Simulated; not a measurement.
# The cost of calculations on C2H3ClSi

C2H3ClSi (SMILES Cl[SiH]1C=C1) has 7 atoms, and is taken here as neutral and with spin multiplicity 1. A run at the CCSD(T)/def2-TZVPP level (188 basis functions) needed 39 s, on 2 threads of an Arm Neoverse V1. Every run below took under a minute.

Neighbour distances include: Si–Cl 2.05 Å, Si–C 1.79 Å, C–C 1.34 Å, Si–H 1.47 Å. The geometry need not be a minimum. Single points, computed with an electronic-structure code.

| Method | Basis | Energy (hartree) | Correlation energy (hartree) | HOMO–LUMO gap (eV) | Wall time | Hardware | Notes |
| --- | --- | --- | --- | --- | --- | --- | --- |
| LDA | def2-TZVPP (188 functions) | −824.36761 | – | 4.63 | 1.2 s | 2 threads, Arm Neoverse V1 |  |
| revPBE-D4 | def2-TZVPP (188 functions) | −827.59288 | – | 4.83 | 2.0 s | 2 threads, Arm Neoverse V1 |  |
| B97M-V | def2-TZVPP (188 functions) | −827.55554 | – | 5.45 | 10 s | 2 threads, Arm Neoverse V1 |  |
| r²SCAN-D4 | def2-TZVPP (188 functions) | −827.63949 | – | – | 3.1 s | 2 threads, AMD EPYC 7B13 (Zen 3) |  |
| HSE06-D4 | def2-TZVPP (188 functions) | −827.35844 | – | 6.29 | 3.1 s | 2 threads, Arm Neoverse V1 |  |
| PBE0-D4 | def2-TZVPP (188 functions) | −827.37753 | – | 7.07 | 2.6 s | 2 threads, Arm Neoverse V1 |  |
| r²SCAN0-D4 | def2-TZVPP (188 functions) | −827.62398 | – | 7.37 | 5.5 s | 2 threads, Arm Neoverse V1 |  |
| B2PLYP | def2-TZVPP (188 functions) | −827.42013 | – | – | 4.8 s | 2 threads, Arm Neoverse V1 | 12 frozen orbitals |
| MP2 | def2-QZVPP (344 functions) | −826.63603 | −0.66147 | – | 14 s | 2 threads, Arm Neoverse V1 | 12 frozen orbitals |
| RPA@PBE | def2-TZVPP (188 functions) | −826.92682 | −1.02225 | – | 4.0 s | 2 threads, Arm Neoverse V1 | 12 frozen orbitals |
| CCSD(T) | def2-TZVPP (188 functions) | −826.63118 | −0.68181 | – | 39 s | 2 threads, Arm Neoverse V1 | 12 frozen orbitals |

With matching settings and hardware, B2PLYP/def2-TZVPP took about 3.8 times as long as LDA/def2-TZVPP, RPA@PBE/def2-TZVPP about 3.2 times and CCSD(T)/def2-TZVPP about 31 times. No ratio to LDA/def2-TZVPP is drawn for r²SCAN-D4/def2-TZVPP or MP2/def2-QZVPP, since the runs differ in hardware or settings.

The CCSD(T)/def2-TZVPP run was launched with `dft run in.yaml --threads 2 --pin off --events-out ev --progress --plain --max-ram 4352MiB`.

Times are wall-clock times, each measured once on a host shared with other jobs, which makes it rough. The program was a development build of December 2026, and later builds may differ in speed. Unless noted, its times include a search for a lower state from other starts. The results hold for the settings shown, and need not be converged.
